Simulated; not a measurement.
# The cost of calculations on Si2H6SeO

Si2H6SeO (SMILES [SiH3]O[Se][SiH3]) has 10 atoms, and is taken here as neutral and with spin multiplicity 1. A run at the r²SCAN-D4/def2-SVP level (112 basis functions) took 3.6 s, on 2 threads of an Intel Xeon at 2.5 GHz (Skylake/Cascade Lake).

Neighbour distances: Si–Se 2.27 Å, Se–O 1.84 Å, Si–O 1.63 Å, Si–H 1.46 to 1.47 Å. Single points, computed with an electronic-structure code. Hardware for each run: 2 threads of an Intel Xeon at 2.5 GHz (Skylake/Cascade Lake).
- r²SCAN-D4 (def2-SVP, 112 functions; no search from other starts): 3.6 s; energy −3058.74031 hartree
- HF (STO-3G, 47 functions): 0.76 s; energy −3022.10706 hartree

No ratio is drawn from the two times, since the runs differ in settings.

The r²SCAN-D4/def2-SVP run was launched with `dft run input.yaml --threads 2 --pin off --max-ram 4350MiB --events-out events.jsonl --progress --plain --runs-dir runs`.

Each time is the wall time of a single run on a shared host, where other jobs can slow it. The times of the program are those of a development build of December 2026. Unless noted, its times include a search for a lower state from other starts. Results belong to these settings; their convergence is not shown here.
